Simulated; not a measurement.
# How long does r²SCAN take for C2H5AlGe?

C2H5AlGe has 9 atoms, and is taken here as neutral and with spin multiplicity 1. A run at the r²SCAN-D4/def2-SVP level (103 basis functions) took 3.3 s, on 2 threads of an Intel Xeon at 2.5 GHz (Skylake/Cascade Lake). Every run below took under ten seconds.

Neighbour distances include: Al–Ge 2.36 Å, Ge–C 2.08 Å, Al–C 2.26 Å, C–C 1.22 Å. No bond of normal length joins C2H3AlGe, H and H, which come within 0.83 Å. Single points, computed with an electronic-structure code. Hardware for each run: 2 threads of an Intel Xeon at 2.5 GHz (Skylake/Cascade Lake).
- r²SCAN-D4 (def2-SVP, 103 functions; no search from other starts): 3.3 s; energy −2398.02289 hartree, HOMO–LUMO gap 3.19 eV
- HF (STO-3G, 42 functions): 0.53 s; energy −2368.24250 hartree

No ratio is drawn from the two times, since the runs differ in settings.

The r²SCAN-D4/def2-SVP run was launched with `dft run input.yaml --threads 2 --pin off --max-ram 4350MiB --events-out events.jsonl --progress --plain --runs-dir runs`.

Times are wall-clock times, each measured once on a shared host, where other jobs can slow it. The program was a development build of December 2026, and later builds may differ in speed. Unless noted, its times include a search for a lower state from other starts. Results belong to these settings; their convergence is not shown here.
